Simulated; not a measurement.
# How long does CCSD(T) take for C2H10AlNO?

C2H10AlNO has 15 atoms, and is taken here as neutral and with spin multiplicity 1. A run at the CCSD(T)/def2-TZVPP level (306 basis functions) needed 2.9 min, on 8 threads of an Arm Neoverse V2. Every run below took under five minutes.

Neighbour distances include: Al–O 1.75 Å, Al–N 2.05 Å, Al–C 1.97 Å, O–H 0.95 Å. The geometry need not be a minimum. Single points, run with an electronic-structure code. Each run used 8 threads of an Arm Neoverse V2.

| Method | Basis | Energy (hartree) | Correlation energy (hartree) | HOMO–LUMO gap (eV) | Wall time | Notes |
| --- | --- | --- | --- | --- | --- | --- |
| BLYP-D4 | def2-TZVPP (306 functions) | −454.78099 | – | – | 1.5 s |  |
| PBE-D4 | def2-TZVPP (306 functions) | −454.44581 | – | – | 1.5 s |  |
| B97M-V | def2-TZVPP (306 functions) | −454.76041 | – | – | 6.0 s |  |
| r²SCAN-D4 | def2-TZVPP (306 functions) | −454.70523 | – | – | 2.9 s |  |
| HF | STO-3G (39 functions) | −447.32438 | – | – | 0.10 s |  |
| B3LYP-D4 | def2-TZVPP (306 functions) | −454.89963 | – | – | 1.9 s |  |
| PBE0-D4 | def2-TZVPP (306 functions) | −454.49224 | – | 6.72 | 2.1 s |  |
| ωB97M-V | def2-TZVPP (306 functions) | −454.72802 | – | – | 5.5 s |  |
| B2PLYP | def2-TZVPP (306 functions) | −454.55927 | – | – | 3.8 s | 9 frozen orbitals |
| MP2 | def2-QZVPP (598 functions) | −454.00433 | −0.99071 | – | 18 s | 9 frozen orbitals |
| RPA@PBE | def2-TZVPP (306 functions) | −454.47080 | −1.52576 | – | 5.5 s | 9 frozen orbitals |
| CCSD(T) | def2-TZVPP (306 functions) | −454.00316 | −1.00731 | – | 2.9 min | 9 frozen orbitals |

On like hardware and at like settings, B2PLYP/def2-TZVPP took about 2.5 times as long as PBE-D4/def2-TZVPP, RPA@PBE/def2-TZVPP about 3.7 times and CCSD(T)/def2-TZVPP about 120 times. No ratio to PBE-D4/def2-TZVPP is drawn for MP2/def2-QZVPP, since the runs differ in settings.

The CCSD(T)/def2-TZVPP run was launched with `dft run in.yaml --threads 8 --pin off --events-out ev --progress --plain --max-ram 19148MiB`.

Each time is the wall time of a single run on a shared host, where other jobs can slow it. The program was a development build of December 2026, and later builds may differ in speed. Unless noted, its times include a search for a lower state from other starts. Results belong to these settings; their convergence is not shown here.
